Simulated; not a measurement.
# How long does CCSD(T) take for CHAlO2?

CHAlO2 (SMILES O=C[O][Al]) has 5 atoms, and is taken here as neutral and with spin multiplicity 1. A run at the CCSD(T)/def2-TZVPP level (149 basis functions) finished in 12 s, on 1 thread of an AMD EPYC 9R45 (Zen 5). Every run below took under a minute.

Neighbour distances: Al–O 1.79 Å, C–O 1.20 to 1.33 Å, C–H 1.11 Å. Single points, run with an electronic-structure code. Each one ran with 1 thread of an AMD EPYC 9R45 (Zen 5).
- PBE0 (def2-TZVPD, 169 functions; also forces): 2.5 s; energy −431.39464 hartree, HOMO–LUMO gap 5.37 eV, dipole 2.26 D
- CCSD(T) (def2-TZVPP, 149 functions; 8 frozen orbitals): 12 s; energy −430.94089 hartree, correlation energy −0.70740 hartree

No cost ratio is given, since the runs differ in settings.

Another geometry was used too. Neighbour distances: Al–O 1.68 Å, C–O 1.19 to 1.32 Å, C–H 1.11 Å. Single point, computed with an electronic-structure code. Settings: def2-SVP (65 functions); no search from other starts. r²SCAN-D4 took 0.66 s on 1 thread of an AMD EPYC 9R45 (Zen 5). Result: energy −431.27509 hartree, HOMO–LUMO gap 4.02 eV.

The CCSD(T)/def2-TZVPP run was launched with `dft run input.yaml --threads 1 --pin off --max-ram 2610MiB --events-out events.jsonl --progress --plain --runs-dir runs`.

Each time is the wall time of a single run on a host shared with other jobs, which makes it rough. The times of the program are those of a development build of December 2026. Unless noted, its times include a search for a lower state from other starts. Results belong to these settings; their convergence is not shown here.
